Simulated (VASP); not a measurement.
How long does r²SCAN take for S?

The system is a periodic cell of composition S. A run at the r²SCAN level (4 atoms, 4×4×4 k mesh) needed 59 s in VASP, with 1 MPI rank on an Intel Xeon 6975P-C (Granite Rapids).

Cell: 4 atoms, edges of 5.304, 5.304 and 4.574 Å, angles of 90°, 90° and 134.5°, 22.93 Å³ per atom. Single point with forces and stress, run with VASP 6.6.1. Settings: plane waves to 520 eV with PAW (S); a 4×4×4 k mesh; no spin polarisation. r²SCAN took 59 s with 1 MPI rank on an Intel Xeon 6975P-C (Granite Rapids). Result: no gap, pressure −0.5 GPa, largest force 0.237 eV/Å.

The time of r²SCAN includes a first step with PBE, which took 12 s.

Another cell: 4 atoms, space group Cmce, edges of 2.793, 2.793 and 7.246 Å, angles of 90°, 90° and 68.6°, 13.16 Å³ per atom. Single point with forces and stress, computed with VASP 6.6.1. Settings: plane waves to 520 eV with PAW (S); a 10×10×4 k mesh; no spin polarisation. PBE took 72 s with 1 MPI rank on an AMD EPYC 7R43 (Zen 3). Result: no gap, pressure 25.9 GPa, largest force 0.463 eV/Å.

Each step of the r²SCAN run was launched with:
    mpirun -np 1 vasp_std > vasp.out

Each time is the wall time of a single run on a shared host, where other jobs can slow it. Results belong to these settings; their convergence is not shown here.
